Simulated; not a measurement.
# C2GeN at 3 levels of theory: results, times and hardware

C2GeN (SMILES N#C[C]#[Ge-]) has 4 atoms, and is taken here with a charge of −1 and with spin multiplicity 1. A run at the CCSD(T)/def2-TZVPPD level (165 basis functions) took 12 s, on 2 threads of an Arm Neoverse V1.

Neighbour distances: Ge–C 1.72 Å, C–N 1.18 Å, C–C 1.36 Å. Single points, run with an electronic-structure code. Hardware for each run: 2 threads of an Arm Neoverse V1.

| Method | Basis | Energy (hartree) | Correlation energy (hartree) | HOMO–LUMO gap (eV) | Wall time | Notes |
| --- | --- | --- | --- | --- | --- | --- |
| PBE0 | def2-TZVPD (165 functions) | −2207.58381 | – | 4.47 | 3.3 s | also forces |
| CCSD(T) | def2-TZVPPD (165 functions) | −2206.33924 | −0.78264 | – | 12 s | 12 frozen orbitals |

No ratio is drawn from the two times, since the runs differ in settings.

Another geometry was used too. Neighbour distances: Ge–C 1.74 Å, C–N 1.18 Å, C–C 1.32 Å. Single point, computed with an electronic-structure code. Settings: def2-SVPD (98 functions); no search from other starts. r²SCAN-D4 took 1.4 s on 2 threads of an Arm Neoverse V1. Result: energy −2207.52300 hartree.

The CCSD(T)/def2-TZVPPD run was launched with `dft run input.yaml --threads 2 --pin off --max-ram 4350MiB --events-out events.jsonl --progress --plain --runs-dir runs`.

Times are wall-clock times, each measured once on a host shared with other jobs, which makes it rough. The times of the program are those of a development build of December 2026. Unless noted, its times include a search for a lower state from other starts. Results belong to these settings; their convergence is not shown here.
